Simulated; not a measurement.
# Timings for MoH2I: PBE and r²SCAN

The system is a crystal of composition MoH2I. A run at the r²SCAN level (8 atoms, 10×10×6 k mesh) finished in 39 s, on 1 thread of an Intel Xeon 6975P-C (Granite Rapids). Every run below took under five minutes.

Starting cell: 8 atoms, space group Cmcm, edges of 8.971, 8.971 and 5.102 Å, angles of 90°, 90° and 159.5°, 17.98 Å³ per atom. Relaxation of cell and atoms, run with an electronic-structure code. Further output: fields on a grid. Settings: plane waves to 420 eV with PAW; a 10×10×6 k mesh; no spin polarisation. PBE took 3.2 min on 1 thread of an Intel Xeon 6975P-C (Granite Rapids). Result: relaxed volume 18.21 Å³/atom, no gap.

Another cell: 8 atoms, space group Cmcm, edges of 9.062, 9.062 and 5.130 Å, angles of 90°, 90° and 159.8°, 18.21 Å³ per atom. Single point with forces and stress, computed with an electronic-structure code. Settings: plane waves to 500 eV with PAW; a 10×10×6 k mesh; no spin polarisation. r²SCAN took 39 s on 1 thread of an Intel Xeon 6975P-C (Granite Rapids). Result: no gap, pressure −0.6 GPa, largest force 0.169 eV/Å.

The r²SCAN run was launched with `dft run input.yaml --threads 1 --pin off --max-ram 2560MiB --backend cpu --events-out ev --progress --plain --runs-dir out`.

Each time is the wall time of a single run on a host shared with other jobs, which makes it rough. The program was a development build of December 2026, and later builds may differ in speed. Results belong to these settings; their convergence is not shown here.
